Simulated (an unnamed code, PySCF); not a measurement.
# The cost of calculations on C5H10O2

C5H10O2 (SMILES COC1(C)COC1) has 17 atoms, and is taken here as neutral and with spin multiplicity 1.

Neighbour distances: C–O 1.41 to 1.43 Å, C–C 1.52 to 1.55 Å, C–H 1.09 to 1.10 Å. Single points, computed with the unnamed code. Each run used 2 threads of an Intel Xeon Gold 6455B (Sapphire Rapids).
- r²SCAN-D4 (def2-SVP, 148 functions; no search from other starts): 1.6 s; energy −346.48307 hartree, HOMO–LUMO gap 6.99 eV
- HF (STO-3G, 45 functions): 0.24 s; energy −340.52621 hartree

No cost ratio is given, since the runs differ in settings.

Another geometry was used too. Neighbour distances: C–O 1.41 to 1.43 Å, C–C 1.52 to 1.55 Å, C–H 1.09 Å. NMR calculation, run with PySCF 2.14.0 (with in-house routines). Settings: pcSseg-1 (169 functions); density fitting; WP04. Result: mean C shielding 108.4 ppm, mean H shielding 28.85 ppm, HOMO–LUMO gap 8.03 eV.

The r²SCAN-D4/def2-SVP run was launched with `dft run input.yaml --threads 2 --pin off --max-ram 5220MiB --events-out events.jsonl --progress --plain --runs-dir runs`.

Each time is the wall time of a single run on a shared host, where other jobs can slow it. The times of the unnamed code are those of a development build of December 2026. Unless noted, its times include a search for a lower state from other starts. Results belong to these settings; their convergence is not shown here.
